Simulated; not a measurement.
# SiPNH at 12 levels of theory: results, times and hardware

SiPNH has 4 atoms, and is taken here as neutral and with spin multiplicity 4, which need not be its ground state. A run at the CCSDT(Q)/cc-pVTZ level (112 basis functions) finished in 96 s, on one NVIDIA H100 GPU and 2 threads of an AMD EPYC 7R13 (Zen 3).

Neighbour distances: Si–P 2.15 Å, Si–N 1.68 Å, Si–H 1.49 Å. Single points, run with an electronic-structure code.

| Method | Basis | Energy (hartree) | Correlation energy (hartree) | Wall time | Hardware | Notes |
| --- | --- | --- | --- | --- | --- | --- |
| PBE | cc-pVTZ (112 functions) | −685.72270 | – | 12 s | 1 × NVIDIA H100 + 2 threads, AMD EPYC 7R13 (Zen 3) | unrestricted |
| r²SCAN | cc-pVTZ (112 functions) | −686.01338 | – | 6.0 s | 1 × NVIDIA H100 + 2 threads, AMD EPYC 7R13 (Zen 3) | unrestricted |
| HF | cc-pVTZ (112 functions) | −684.66021 | – | 8.5 s | 1 thread, AMD EPYC 7R13 (Zen 3) | unrestricted |
| B3LYP | cc-pVTZ (112 functions) | −686.12656 | – | 6.0 s | 1 × NVIDIA H100 + 2 threads, AMD EPYC 7R13 (Zen 3) | unrestricted |
| PBE0 | cc-pVTZ (112 functions) | −685.77392 | – | 6.0 s | 1 × NVIDIA H100 + 2 threads, AMD EPYC 7R13 (Zen 3) | unrestricted |
| ωB97M-V | cc-pVTZ (112 functions) | −686.02527 | – | 6.0 s | 1 × NVIDIA H100 + 2 threads, AMD EPYC 7R13 (Zen 3) | unrestricted |
| B2PLYP | cc-pVTZ (112 functions) | −685.80108 | – | 4.3 s | 1 × NVIDIA H100 + 2 threads, AMD EPYC 7R13 (Zen 3) | 11 frozen orbitals; unrestricted |
| MP2 | def2-SVP (55 functions) | −684.62394 | −0.25922 | 12 s | 1 thread, Intel Xeon at 2.5 GHz | 11 frozen orbitals; unrestricted |
| RPA@PBE | cc-pVTZ (112 functions) | −685.28750 | −0.69536 | 4.8 s | 1 × NVIDIA H100 + 2 threads, AMD EPYC 7R13 (Zen 3) | 11 frozen orbitals; unrestricted |
| SC-NEVPT2(5,6) | STO-3G (24 functions) | −676.83935 | – | 3.6 s | 1 thread, Intel Xeon at 2.5 GHz | restricted open-shell |
| CCSD(T) | cc-pVTZ (112 functions) | −685.07587 | −0.41565 | 9.0 s | 1 × NVIDIA H100 + 2 threads, AMD EPYC 7R13 (Zen 3) | 11 frozen orbitals; unrestricted |
| CCSDT(Q) | cc-pVTZ (112 functions) | −685.08152 | −0.42130 | 96 s | 1 × NVIDIA H100 + 2 threads, AMD EPYC 7R13 (Zen 3) | 11 frozen orbitals; unrestricted |

No ratio to PBE/cc-pVTZ is drawn for the higher levels, because of different hardware or settings or searches for a lower state. ⟨S²⟩ of the unrestricted determinant reaches 4.22, against 3.75 for a pure spin state. CCSDT(Q)/cc-pVTZ lies 5.65 millihartree below CCSD(T)/cc-pVTZ. The T1 diagnostic reaches 0.059, so coupled cluster is less dependable here than usual. A busy host probably lengthened several of these runs.

The CCSDT(Q)/cc-pVTZ run was launched with `dft run in.yaml --threads 2 --pin off --events-out ev --progress --plain --max-ram 24576MiB --backend cuda --devices 0, --max-vram 18GiB`.

Times are wall-clock times, each measured once on a host shared with other jobs, which makes it rough. Other jobs may have used the GPU too. The times of the program are those of a development build of December 2026. Unless noted, its times include a search for a lower state from other starts. Results belong to these settings; their convergence is not shown here.
